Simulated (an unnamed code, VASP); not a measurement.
What r²SCAN cost for TiZn2Se4

The system is a crystal of composition TiZn2Se4. A relaxation of cell and atoms at the r²SCAN+rVV10 level (7 atoms, 4×6×4 k mesh) took 2.0 min in the unnamed code, on 4 threads of an Arm Neoverse V2.

Starting cell: 7 atoms, space group P2/m, edges of 6.264, 3.619 and 6.387 Å, angles of 90°, 104.6° and 90°, 20.01 Å³ per atom. Relaxation of cell and atoms, run with the unnamed code. Further output: fields on a grid. Settings: plane waves to 500 eV with PAW; a 4×6×4 k mesh; no spin polarisation. r²SCAN+rVV10 took 2.0 min on 4 threads of an Arm Neoverse V2. Result: relaxed volume 20.57 Å³/atom, no gap.

The cell is the same as at the start above. Single point with forces and stress, computed with VASP 6.6.1. Settings: plane waves to 500 eV with PAW (Se, Ti_sv, Zn); a 4×6×4 k mesh; no spin polarisation; PBEsol. Result: no gap, pressure 0.2 GPa, largest force 0.030 eV/Å.

The r²SCAN+rVV10 run was launched with:
    dft run input.yaml --threads 4 --pin off --max-ram 4608MiB --backend cpu --events-out ev --progress --plain --runs-dir out

Times are wall-clock times, each measured once on a shared host, where other jobs can slow it. The unnamed code was a development build of December 2026, and later builds may differ in speed. Results belong to these settings; their convergence is not shown here.
